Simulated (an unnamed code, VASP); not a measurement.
# What r²SCAN cost for ZnSe2

The system is a crystal of composition ZnSe2. A relaxation of cell and atoms at the r²SCAN+rVV10 level (6 atoms, 6×6×6 k mesh) took 5.0 min in the unnamed code, on 2 threads of an Intel Xeon at 2.5 GHz (Skylake/Cascade Lake).

Starting cell: 6 atoms, space group I-42d, edges of 5.705 Å, angles of 124.9°, 124.9° and 81.7°, 20.03 Å³ per atom. Relaxation of cell and atoms, run with the unnamed code. Settings: plane waves to 500 eV with PAW; a 6×6×6 k mesh; no spin polarisation. r²SCAN+rVV10 took 5.0 min on 2 threads of an Intel Xeon at 2.5 GHz (Skylake/Cascade Lake). Result: relaxed volume 20.82 Å³/atom, no gap.

The cell is the same as at the start above. Single point with forces, stress and fields on a grid, computed with VASP 6.6.1. Settings: plane waves to 520 eV with PAW (Se, Zn); a 6×6×6 k mesh; no spin polarisation; PBEsol. Result: no gap, pressure 0.2 GPa, largest force 0.028 eV/Å.

The r²SCAN+rVV10 run was launched with `dft run input.yaml --threads 2 --pin off --max-ram 2211MiB --backend cpu --events-out ev --progress --plain --runs-dir out`.

Times are wall-clock times, each measured once on a shared host, where other jobs can slow it. The unnamed code was a development build of December 2026, and later builds may differ in speed. The results hold for the settings shown, and need not be converged.
